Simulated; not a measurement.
# What CAM-B3LYP and r²SCANh cost for CH4AlNO2

CH4AlNO2 (SMILES [NH2][Al]([OH])[CH]=O) has 9 atoms, and is taken here as neutral and with spin multiplicity 3, which need not be its ground state. A run at the r²SCANh-D3(BJ)-ATM/aug-cc-pVTZ level (326 basis functions) needed 3.5 min, on 2 threads of an Intel Xeon Platinum 8259CL (Cascade Lake). Every run below took under five minutes.

Neighbour distances include: Al–O 1.69 Å, Al–N 1.76 Å, Al–C 2.01 Å, C–O 1.21 Å. Single point with forces, computed with an electronic-structure code. Settings: cc-pVDZ (94 functions); unrestricted. CAM-B3LYP-D3(BJ)-ATM took 5.0 s on 2 threads of an Intel Xeon Platinum 8259CL (Cascade Lake). Result: energy −488.04577 hartree, dipole 2.33 D.

Another geometry was used too. Neighbour distances include: Al–O 2.11 Å, Al–N 2.20 Å, C–O 1.52 Å, O–H 1.19 Å. No bond of normal length joins AlNH3O, CO and H, which come within 1.40 Å. The geometry need not be a minimum. Single point with forces, run with an electronic-structure code. Settings: aug-cc-pVTZ (326 functions); unrestricted. r²SCANh-D3(BJ)-ATM took 3.5 min on 2 threads of an Intel Xeon Platinum 8259CL (Cascade Lake). Result: energy −487.77017 hartree, dipole 2.36 D.

The r²SCANh-D3(BJ)-ATM/aug-cc-pVTZ run was launched with `dft run in.yaml --threads 2 --pin off --events-out ev --progress --plain --max-ram 4352MiB`.

Each time is the wall time of a single run on a host shared with other jobs, which makes it rough. The program was a development build of December 2026, and later builds may differ in speed. Unless noted, its times include a search for a lower state from other starts. Results belong to these settings; their convergence is not shown here.
